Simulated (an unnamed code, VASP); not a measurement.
# What PBE cost for AgCuF3

The system is a crystal of composition AgCuF3.

Cell: 5 atoms, space group Pm-3m, edges of 4.008 Å, angles of 90°, 12.88 Å³ per atom. Single points with forces and stress, computed with the unnamed code. Settings: plane waves to 420 eV with PAW.
- PBE (7×7×7 mesh; no spin polarisation; also fields on a grid): 1.9 s on 2 threads of an Arm Neoverse V2; no gap, pressure 0.7 GPa
- PBEsol (4×4×4 mesh; spin-polarised; also populations): 8.6 s on 1 thread of an Arm Neoverse V2; no gap, pressure −4.8 GPa, net moment 0.01 μB

No cost ratio is given, since the runs differ in settings.

Another cell: 5 atoms, space group Pm-3m, edges of 3.820 Å, angles of 90°, 11.15 Å³ per atom. Single point with populations, computed with VASP 6.6.1. Settings: plane waves to 660 eV with PAW (Ag, Cu, F); a 6×6×6 k mesh; noncollinear spin; r²SCAN+U+SOC (U = 1.31 eV on Cu). Result: pressure 12.5 GPa.

r²SCAN+U+SOC includes a first step with PBE.

Each step of the r²SCAN+U+SOC run was launched with `mpirun -np 1 vasp_ncl > vasp.out`.

Each time is the wall time of a single run on a shared host, where other jobs can slow it. The times of the unnamed code are those of a development build of December 2026. Some runs may not have reached the lowest state. Results belong to these settings; their convergence is not shown here.
